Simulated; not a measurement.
# The cost of calculations on C4H5BrOSi

C4H5BrOSi (SMILES O[SiH]1C=CC=C1Br) has 12 atoms, and is taken here as neutral and with spin multiplicity 1. A run at the r²SCAN-D4/def2-SVP level (145 basis functions) took 2.9 s, on 2 threads of an Arm Neoverse V2. Every run below took under ten seconds.

Neighbour distances include: C–Br 1.90 Å, Si–O 1.62 Å, Si–C 1.89 to 1.91 Å, C–C 1.34 to 1.46 Å. Single points, run with an electronic-structure code. Hardware for each run: 2 threads of an Arm Neoverse V2.

| Method | Basis | Energy (hartree) | HOMO–LUMO gap (eV) | Wall time | Notes |
| --- | --- | --- | --- | --- | --- |
| r²SCAN-D4 | def2-SVP (145 functions) | −3093.57310 | 2.95 | 2.9 s | no search from other starts |
| HF | STO-3G (57 functions) | −3056.61256 | – | 0.36 s |  |

No ratio is drawn from the two times, since the runs differ in settings.

The r²SCAN-D4/def2-SVP run was launched with `dft run input.yaml --threads 2 --pin off --max-ram 5220MiB --events-out events.jsonl --progress --plain --runs-dir runs`.

Times are wall-clock times, each measured once on a shared host, where other jobs can slow it. The times of the program are those of a development build of December 2026. Unless noted, its times include a search for a lower state from other starts. The results hold for the settings shown, and need not be converged.
